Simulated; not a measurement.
What PBEsol and r²SCAN cost for Ge5Si3

The system is a periodic cell of composition Ge5Si3. A relaxation of cell and atoms at the r²SCAN level (16 atoms, 5×5×6 k mesh) finished in 2.5 min, on 8 threads of an Intel Xeon 6975P-C (Granite Rapids). Every run below took under five minutes.

Starting cell: 16 atoms, space group P1, edges of 7.848, 7.847 and 6.482 Å, angles of 90°, 90° and 120°, 21.61 Å³ per atom. Relaxation of cell and atoms, computed with an electronic-structure code. Settings: plane waves to 500 eV with PAW; a 5×5×6 k mesh; no spin polarisation. r²SCAN took 2.5 min on 8 threads of an Intel Xeon 6975P-C (Granite Rapids). Result: relaxed volume 21.68 Å³/atom, gap 0.48 eV.

Starting cell: 16 atoms, space group P1, edges of 7.843, 7.844 and 6.480 Å, angles of 90°, 90° and 120°, 21.58 Å³ per atom. Relaxation of cell and atoms, computed with an electronic-structure code. Settings: plane waves to 420 eV with PAW; a 5×5×6 k mesh; no spin polarisation. PBEsol took 93 s on 8 threads of an Intel Xeon 6975P-C (Granite Rapids). Result: relaxed volume 21.61 Å³/atom, gap 0.16 eV.

The r²SCAN run was launched with:
    dft run input.yaml --threads 8 --pin off --max-ram 12288MiB --backend cpu --events-out ev --progress --plain --runs-dir out

Times are wall-clock times, each measured once on a shared host, where other jobs can slow it. The program was a development build of December 2026, and later builds may differ in speed. Gaps are read on the k mesh, which can miss the band edges. The results hold for the settings shown, and need not be converged.
